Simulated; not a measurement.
# What PBE and CCSD(T) cost for GeSi2H8S

GeSi2H8S (SMILES S[SiH2][SiH2][GeH3]) has 12 atoms, and is taken here as neutral and with spin multiplicity 1. A run at the CCSD(T)/def2-TZVPP level (286 basis functions) needed 4.2 min, on 4 threads of an Arm Neoverse V2. Every run below took under five minutes.

Neighbour distances include: Ge–Si 2.38 Å, Si–S 2.14 Å, Si–Si 2.34 Å, Ge–H 1.54 Å. Single points, run with an electronic-structure code. Each run used 4 threads of an Arm Neoverse V2.

| Method | Basis | Energy (hartree) | Correlation energy (hartree) | HOMO–LUMO gap (eV) | Dipole (D) | Wall time | Notes |
| --- | --- | --- | --- | --- | --- | --- | --- |
| PBE-D4 | def2-TZVPP (286 functions) | −3058.25515 | – | 4.76 | 0.99 | 3.1 s | also forces |
| r²SCAN-D4 | def2-TZVPP (286 functions) | −3058.95771 | – | 5.27 | 1.06 | 6.5 s | also forces |
| PBE0-D4 | def2-TZVPP (286 functions) | −3058.40724 | – | 6.72 | – | 4.8 s |  |
| ωB97M-V | def2-TZVPP (286 functions) | −3058.83768 | – | 10.51 | 1.05 | 17 s | also forces |
| ωB97X-V | def2-TZVPP (286 functions) | −3058.70644 | – | 10.97 | – | 11 s |  |
| B2PLYP | def2-TZVPP (286 functions) | −3058.29578 | – | – | – | 7.5 s | 24 frozen orbitals |
| MP2 | def2-QZVPP (539 functions) | −3056.54596 | −0.99570 | – | – | 28 s | 24 frozen orbitals |
| CCSD(T) | def2-TZVPP (286 functions) | −3056.27529 | −0.79627 | – | – | 4.2 min | 24 frozen orbitals |

At the same numerical settings on the same kind of machine, r²SCAN-D4/def2-TZVPP took about 2.1 times as long as PBE-D4/def2-TZVPP, and ωB97M-V/def2-TZVPP about 5.3 times. No ratio to PBE-D4/def2-TZVPP is drawn for the other higher levels, since the runs differ in settings.

The CCSD(T)/def2-TZVPP run was launched with `dft run in.yaml --threads 4 --pin off --events-out ev --progress --plain --max-ram 10444MiB`.

Times are wall-clock times, each measured once on a shared host, where other jobs can slow it. The program was a development build of December 2026, and later builds may differ in speed. Unless noted, its times include a search for a lower state from other starts. Results belong to these settings; their convergence is not shown here.
